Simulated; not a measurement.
# The cost of calculations on Ba3SrO4

The system is a periodic cell of composition Ba3SrO4. A run at the HSE06 level (64 atoms, 1×1×1 k mesh) needed 11 min, on 7 threads of an Arm Neoverse V2.

Cell: 64 atoms, space group Pm, edges of 10.766 Å, angles of 90°, 19.50 Å³ per atom. Single point with forces, populations and analysis of states, computed with an electronic-structure code. Settings: plane waves to 420 eV with PAW; a 1×1×1 k mesh; no spin polarisation. HSE06 took 11 min on 7 threads of an Arm Neoverse V2. Result: gap 3.26 eV, largest force 0.135 eV/Å.

Starting cell: 64 atoms, space group P1, edges of 10.797 Å, angles of 90°, 19.67 Å³ per atom. Relaxation of the atoms and part of the cell, run with an electronic-structure code. Further output: populations. Settings: plane waves to 420 eV with PAW; a 1×1×1 shifted k mesh; no spin polarisation. PBEsol took 1.9 min on 7 threads of an Arm Neoverse V2. Result: relaxed volume 19.50 Å³/atom, gap 4.23 eV.

Each time is the wall time of a single run on a host shared with other jobs, which makes it rough. The times of the program are those of a development build of December 2026. Gaps are read on the k mesh, which can miss the band edges. The results hold for the settings shown, and need not be converged.
